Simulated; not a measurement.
# RuP at 2 levels of theory: results, times and hardware

The system is a crystal of composition RuP. A run at the HSE06 level (8 atoms, 6×8×4 k mesh) needed 6.9 min, on 8 threads of an AMD EPYC 9R45 (Zen 5). Every run below took under ten minutes.

Cell: 8 atoms, space group Pnma, edges of 5.552, 3.157 and 6.202 Å, angles of 90°, 13.59 Å³ per atom. Single points with forces, stress, bands on a path, DOS and populations, computed with an electronic-structure code. Settings: plane waves to 420 eV with PAW; no spin polarisation.

| Method | k mesh | Gap (eV) | Pressure (GPa) | Largest force (eV/Å) | Wall time | Hardware | Notes |
| --- | --- | --- | --- | --- | --- | --- | --- |
| PBE | 6×12×6 | none | 0.0 | 0.000 | 90 s | 2 threads, Intel Xeon at 2.8 GHz (Skylake/Cascade Lake) | also Bader charges and fields on a grid |
| HSE06 | 6×8×4 | none | −8.7 | 0.515 | 6.9 min | 8 threads, AMD EPYC 9R45 (Zen 5) |  |

No ratio is drawn from the two times, since the runs differ in hardware and settings.

The HSE06 run was launched with `dft run input.yaml --threads 8 --pin off --max-ram 22528MiB --backend cpu --events-out ev --progress --plain --runs-dir out`.

Each time is the wall time of a single run on a host shared with other jobs, which makes it rough. The program was a development build of December 2026, and later builds may differ in speed. Results belong to these settings; their convergence is not shown here.
